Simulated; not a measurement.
# How long does PBE0 take for Ge4H4O6?

Ge4H4O6 has 14 atoms, and is taken here with a charge of +1 and with spin multiplicity 2. A run at the PBE0-D4/def2-SVP level (232 basis functions) took 65 s, on 4 threads of an Arm Neoverse V2. Every run below took under five minutes.

Neighbour distances: Ge–O 1.80 Å, Ge–H 1.53 Å. Single points, computed with an electronic-structure code. Settings: def2-SVP (232 functions); unrestricted; no search from other starts. Each run used 4 threads of an Arm Neoverse V2.
- BLYP-D4 (started from an earlier run): 26 s; energy −8760.51926 hartree
- PBE-D4 (started from an earlier run): 28 s; energy −8758.61936 hartree
- PBE0-D4: 65 s; energy −8758.78273 hartree

No ratio to PBE-D4 is drawn for PBE0-D4, since the runs differ in settings.

The PBE0-D4 run was launched with `dft run in.yaml --threads 4 --pin off --events-out ev --progress --plain --max-ram 6963MiB`.

Each time is the wall time of a single run on a shared host, where other jobs can slow it. The times of the program are those of a development build of December 2026. The results hold for the settings shown, and need not be converged.
